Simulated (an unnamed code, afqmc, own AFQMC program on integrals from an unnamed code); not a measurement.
# Timings for B3H: PBE, CCSDT(Q) and more

B3H has 4 atoms, and is taken here with a charge of +1 and with spin multiplicity 2. A run at the CCSDT(Q)/cc-pVTZ level (104 basis functions) needed 33 s in the unnamed code, on one NVIDIA H100 GPU and 2 threads of an AMD EPYC 7R13 (Zen 3).

Neighbour distances: B–B 1.55 to 1.85 Å, B–H 1.18 Å. Single points, computed with the unnamed code.

| Method | Basis | Energy (hartree) | Correlation energy (hartree) | Wall time | Hardware | Notes |
| --- | --- | --- | --- | --- | --- | --- |
| PBE | cc-pVTZ (104 functions) | −74.46136 | – | 21 s | 1 × NVIDIA H100 + 2 threads, AMD EPYC 7R13 (Zen 3) | unrestricted |
| r²SCAN | cc-pVTZ (104 functions) | −74.53375 | – | 17 s | 1 × NVIDIA H100 + 2 threads, AMD EPYC 7R13 (Zen 3) | unrestricted; also forces |
| HF | cc-pVTZ (104 functions) | −74.11521 | – | 7.0 s | 1 thread, AMD EPYC 7R13 (Zen 3) | unrestricted |
| B3LYP | cc-pVTZ (104 functions) | −74.59193 | – | 5.5 s | 1 × NVIDIA H100 + 2 threads, AMD EPYC 7R13 (Zen 3) | unrestricted |
| CAM-B3LYP | cc-pVTZ (104 functions) | −74.51367 | – | 9.5 s | 1 × NVIDIA H100 + 2 threads, AMD EPYC 7R13 (Zen 3) | unrestricted |
| ωB97M-V | cc-pVTZ (104 functions) | −74.54476 | – | 3.5 s | 1 × NVIDIA H100 + 2 threads, AMD EPYC 7R13 (Zen 3) | unrestricted; also forces |
| B2PLYP | cc-pVTZ (104 functions) | −74.49974 | – | 4.2 s | 1 × NVIDIA H100 + 2 threads, AMD EPYC 7R13 (Zen 3) | 3 frozen orbitals; unrestricted |
| MP2 | 6-31G* (47 functions) | −74.25599 | −0.16099 | 2.0 s | 1 thread, Arm Neoverse V2 | 3 frozen orbitals; unrestricted; also forces |
| RPA@PBE | cc-pVTZ (104 functions) | −74.52841 | −0.46121 | 17 s | 1 × NVIDIA H100 + 2 threads, AMD EPYC 7R13 (Zen 3) | 3 frozen orbitals; unrestricted |
| MRCISD+Q(9,9) | cc-pVDZ (47 functions) | −74.32851 | – | 18 s | 1 thread, Arm Neoverse V2 | frozen core; restricted open-shell |
| CCSD(T) | cc-pVTZ (104 functions) | −74.37846 | −0.28750 | 23 s | 1 × NVIDIA H100 + 2 threads, AMD EPYC 7R13 (Zen 3) | 3 frozen orbitals; restricted open-shell; also forces |
| CCSDT(Q) | cc-pVTZ (104 functions) | −74.38184 | −0.29088 | 33 s | 1 × NVIDIA H100 + 2 threads, AMD EPYC 7R13 (Zen 3) | 3 frozen orbitals; restricted open-shell |

No ratio to PBE/cc-pVTZ is drawn for the higher levels, because of different hardware or settings or searches for a lower state. ⟨S²⟩ of the unrestricted determinant reaches 1.60, against 0.75 for a pure spin state. CCSDT(Q)/cc-pVTZ lies 3.38 millihartree below CCSD(T)/cc-pVTZ. The T1 diagnostic reaches 0.046, so coupled cluster is less dependable here than usual.

Another geometry was used too. Neighbour distances: B–B 1.49 to 1.60 Å, B–H 1.18 Å. Single point, run with afqmc (an in-house AFQMC program). Settings: cc-pVDZ (47 functions); unrestricted; 9 correlated electrons; integrals made beforehand. AFQMC/CISD (phaseless, with the CISD trial state; statistical error 1.08 millihartree) result: energy −74.32145 hartree.

The CCSDT(Q)/cc-pVTZ run was launched with `dft run in.yaml --threads 2 --pin off --events-out ev --progress --plain --max-ram 24576MiB --backend cuda --devices 0, --max-vram 18GiB`.

Each time is the wall time of a single run on a host shared with other jobs, which makes it rough. Other jobs may have used the GPU too. The times of the unnamed code are those of a development build of December 2026. Unless noted, its times include a search for a lower state from other starts. Results belong to these settings; their convergence is not shown here.
